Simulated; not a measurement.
Li6H7: results and run times by method

Li6H7 has 13 atoms, and is taken here as neutral and with spin multiplicity 4, which need not be its ground state. A run at the CCSD(T)/def2-TZVP level (126 basis functions) took 51 s, on 2 threads of an Arm Neoverse V2, building on an earlier run. Every run below took under a minute.

Neighbour distances: Li–Li 2.46 to 3.16 Å, Li–H 1.74 to 1.98 Å, H–H 0.75 Å. No bond of normal length joins Li6H5 and H2, which come within 2.10 Å. Single points, computed with an electronic-structure code. Settings: unrestricted; no search from other starts. Each one ran with 2 threads of an Arm Neoverse V2.

Method      Basis                      Energy (hartree)  Correlation energy (hartree)  Wall time  Notes
LDA         def2-TZVP (126 functions)  −48.33091         –                             1.4 s      started from an earlier run
PBE-D4      def2-TZVP (126 functions)  −49.09657         –                             2.6 s      started from an earlier run
r²SCAN-D4   def2-TZVP (126 functions)  −49.21840         –                             5.5 s      started from an earlier run
HF          STO-3G (37 functions)      −47.91345         –                             0.20 s
B3LYP-D4    def2-TZVP (126 functions)  −49.32268         –                             2.9 s      started from an earlier run
HSE06-D4    def2-TZVP (126 functions)  −49.12023         –                             3.0 s      started from an earlier run
r²SCANh-D4  def2-TZVP (126 functions)  −49.21608         –                             5.5 s      started from an earlier run
RPA@PBE     def2-TZVP (126 functions)  −49.42013         −0.76296                      4.2 s      no frozen orbitals; started from an earlier run
CCSD(T)     def2-TZVP (126 functions)  −49.08949         −0.40465                      51 s       no frozen orbitals; started from an earlier run

No ratio to PBE-D4/def2-TZVP is drawn for the higher levels, because of different settings or a start from an earlier run.

The CCSD(T)/def2-TZVP run was launched with:
    dft run in.yaml --threads 2 --pin off --events-out ev --progress --plain --max-ram 4352MiB

Times are wall-clock times, each measured once on a host shared with other jobs, which makes it rough. The times of the program are those of a development build of December 2026. Results belong to these settings; their convergence is not shown here.
